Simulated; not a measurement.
CaBeF4 at 2 levels of theory: results, times and hardware

The system is a crystal of composition CaBeF4. A relaxation of cell and atoms at the r²SCAN level (12 atoms, 6×6×6 k mesh) needed 4.8 min, on 2 threads of an AMD EPYC (Zen 3). Every run below took under five minutes.

Starting cell: 12 atoms, space group P4/mmm, edges of 4.981 Å, angles of 90°, 10.30 Å³ per atom. Relaxation of cell and atoms, run with an electronic-structure code. Settings: plane waves to 500 eV with PAW; a 6×6×6 k mesh; no spin polarisation. r²SCAN took 4.8 min on 2 threads of an AMD EPYC (Zen 3). Result: relaxed volume 10.55 Å³/atom, gap 6.15 eV.

Starting cell: 12 atoms, space group P4/mmm, edges of 5.041 Å, angles of 90°, 10.67 Å³ per atom. Relaxation of cell and atoms, run with an electronic-structure code. Settings: plane waves to 420 eV with PAW; a 6×6×6 k mesh; no spin polarisation. PBE took 31 s on 2 threads of an Intel Xeon 6975P-C (Granite Rapids). Result: relaxed volume 10.91 Å³/atom, gap 5.19 eV.

The r²SCAN run was launched with:
    dft run input.yaml --threads 2 --pin off --max-ram 5120MiB --backend cpu --events-out ev --progress --plain --runs-dir out

Times are wall-clock times, each measured once on a host shared with other jobs, which makes it rough. The program was a development build of December 2026, and later builds may differ in speed. Gaps are read on the k mesh, which can miss the band edges. The results hold for the settings shown, and need not be converged.
